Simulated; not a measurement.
C3H6OSi at 2 levels of theory: results, times and hardware

C3H6OSi (SMILES [SiH3]C1C=CO1) has 11 atoms, and is taken here as neutral and with spin multiplicity 1. A geometry optimisation at the r²SCAN-D4/def2-SVP level (104 basis functions) needed 54 s, on 1 thread of an Arm Neoverse V1.

Neighbour distances at the start include: Si–C 1.87 Å, C–O 1.31 to 1.46 Å, C–C 1.40 to 1.49 Å, Si–H 1.43 to 1.54 Å. Geometry optimisation, run with an electronic-structure code. Settings: STO-3G (35 functions). B3LYP-D4 took 13 s on 1 thread of an Intel Xeon 6975P-C (Granite Rapids). Result: energy −476.77963 hartree, dipole 0.99 D.

Neighbour distances at the start include: Si–C 1.91 Å, C–O 1.39 to 1.49 Å, C–C 1.36 to 1.51 Å, Si–H 1.50 to 1.51 Å. Geometry optimisation, computed with an electronic-structure code. Settings: def2-SVP (104 functions). r²SCAN-D4 took 54 s on 1 thread of an Arm Neoverse V1. Result: energy −482.18735 hartree, dipole 1.13 D.

The r²SCAN-D4/def2-SVP run was launched with:
    dft run input.yaml --threads 1 --pin off --max-ram 2560MiB --backend cpu --events-out ev --progress --plain --runs-dir out

Each time is the wall time of a single run on a host shared with other jobs, which makes it rough. The program was a development build of December 2026, and later builds may differ in speed. Unless noted, its times include a search for a lower state from other starts. Results belong to these settings; their convergence is not shown here.
